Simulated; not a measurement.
Timings for CH5AlOTe: HF and r²SCAN

CH5AlOTe (SMILES [CH3][AlH][O][TeH]) has 9 atoms, and is taken here as neutral and with spin multiplicity 1. A run at the r²SCAN-D4/def2-SVP level (97 basis functions) finished in 1.2 s, on 2 threads of an Intel Xeon 6975P-C (Granite Rapids).

Neighbour distances include: Te–O 1.99 Å, Al–O 1.65 Å, Al–C 1.99 Å, Te–H 1.64 Å. Single points, run with an electronic-structure code. Each run used 2 threads of an Intel Xeon 6975P-C (Granite Rapids).

Method     Basis                    Energy (hartree)  HOMO–LUMO gap (eV)  Wall time  Notes
r²SCAN-D4  def2-SVP (97 functions)  −626.64888        2.67                1.2 s      no search from other starts; core potential
HF         STO-3G (51 functions)    −6900.31098       –                   0.34 s

No cost ratio is given, since the runs differ in settings.

The r²SCAN-D4/def2-SVP run was launched with:
    dft run input.yaml --threads 2 --pin off --max-ram 4350MiB --events-out events.jsonl --progress --plain --runs-dir runs

Times are wall-clock times, each measured once on a host shared with other jobs, which makes it rough. The times of the program are those of a development build of December 2026. Unless noted, its times include a search for a lower state from other starts. The results hold for the settings shown, and need not be converged.
